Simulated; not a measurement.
# Timings for GaN5O14: PBE and r²SCAN

The system is a crystal of composition GaN5O14. A run at the r²SCAN level (20 atoms, 4×4×4 k mesh) finished in 39 s, on 1 thread of an Intel Xeon 6975P-C (Granite Rapids). Every run below took under five minutes.

Starting cell: 20 atoms, space group I-4, edges of 7.238 Å, angles of 100.3°, 100.3° and 130°, 13.16 Å³ per atom. Relaxation of the atoms, computed with an electronic-structure code. Further output: populations, fields on a grid and field gradients. Settings: plane waves to 420 eV with PAW; a 4×4×4 k mesh; no spin polarisation. PBE took 2.4 min on 1 thread of an Intel Xeon 6975P-C (Granite Rapids). Result: gap 1.51 eV.

Cell: 20 atoms, space group I-4, edges of 7.238 Å, angles of 100.3°, 100.3° and 130°, 13.16 Å³ per atom. Single point with forces, stress, populations and field gradients, computed with an electronic-structure code. Settings: plane waves to 500 eV with PAW; a 4×4×4 k mesh; no spin polarisation. r²SCAN took 39 s on 1 thread of an Intel Xeon 6975P-C (Granite Rapids). Result: gap 2.01 eV, pressure −3.3 GPa, largest force 1.141 eV/Å.

The forces show that the atoms are well away from equilibrium.

The r²SCAN run was launched with `dft run input.yaml --threads 1 --pin off --max-ram 3072MiB --backend cpu --events-out ev --progress --plain --runs-dir out`.

Times are wall-clock times, each measured once on a shared host, where other jobs can slow it. The program was a development build of December 2026, and later builds may differ in speed. Gaps are read on the k mesh, which can miss the band edges. Results belong to these settings; their convergence is not shown here.
